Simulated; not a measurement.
# Timings for C4H3BBrF: r²SCAN, CCSD(T) and more

C4H3BBrF (SMILES FC1=CB(Br)C=C1) has 10 atoms, and is taken here as neutral and with spin multiplicity 1. A run at the CCSD(T)/def2-SVP level (131 basis functions) needed 40 s, on 2 threads of an Intel Xeon Platinum 8259CL (Cascade Lake). Every run below took under a minute.

Neighbour distances include: B–Br 1.91 Å, C–F 1.33 Å, C–C 1.34 to 1.51 Å, B–C 1.55 to 1.59 Å. Single points, computed with an electronic-structure code. Each one ran with 2 threads of an Intel Xeon Platinum 8259CL (Cascade Lake).
- MP2 (def2-TZVPP, 276 functions; 15 frozen orbitals): 17 s; energy −2851.08762 hartree, correlation energy −1.22658 hartree
- CCSD(T) (def2-SVP, 131 functions; 15 frozen orbitals): 40 s; energy −2850.29398 hartree, correlation energy −1.06811 hartree

No ratio is drawn from the two times, since the runs differ in settings.

Another geometry was used too. Neighbour distances include: B–Br 1.85 Å, C–F 1.33 Å, C–C 1.34 to 1.48 Å, B–C 1.56 to 1.58 Å. Single point, computed with an electronic-structure code. Settings: def2-SVP (131 functions); no search from other starts. r²SCAN-D4 took 2.9 s on 2 threads of an Intel Xeon Platinum 8259CL (Cascade Lake). Result: energy −2852.39235 hartree, HOMO–LUMO gap 2.20 eV.

The CCSD(T)/def2-SVP run was launched with `dft run input.yaml --threads 2 --pin off --max-ram 5220MiB --events-out events.jsonl --progress --plain --runs-dir runs`.

Each time is the wall time of a single run on a host shared with other jobs, which makes it rough. The program was a development build of December 2026, and later builds may differ in speed. Unless noted, its times include a search for a lower state from other starts. Results belong to these settings; their convergence is not shown here.
